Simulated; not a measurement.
# What MP2 and CCSD(T) cost for C2H11B2NSi

C2H11B2NSi has 17 atoms, and is taken here as neutral and with spin multiplicity 3, which need not be its ground state. A run at the CCSD(T)/def2-SVP level (143 basis functions) finished in 82 s, on 4 threads of an Arm Neoverse V2.

Neighbour distances include: Si–N 1.78 Å, B–N 1.48 to 1.49 Å, B–C 1.60 Å, B–B 2.02 Å. Single points, run with an electronic-structure code. Settings: unrestricted. Each run used 4 threads of an Arm Neoverse V2.

| Method | Basis | Energy (hartree) | Correlation energy (hartree) | Wall time | Notes |
| --- | --- | --- | --- | --- | --- |
| MP2 | def2-TZVPP (351 functions) | −475.80916 | −0.86685 | 17 s | 10 frozen orbitals |
| CCSD(T) | def2-SVP (143 functions) | −475.45666 | −0.82242 | 82 s | 10 frozen orbitals |

No ratio is drawn from the two times, since the runs differ in settings.

The CCSD(T)/def2-SVP run was launched with `dft run input.yaml --threads 4 --pin off --max-ram 7830MiB --events-out events.jsonl --progress --plain --runs-dir runs`.

Times are wall-clock times, each measured once on a shared host, where other jobs can slow it. The times of the program are those of a development build of December 2026. Unless noted, its times include a search for a lower state from other starts. The results hold for the settings shown, and need not be converged.
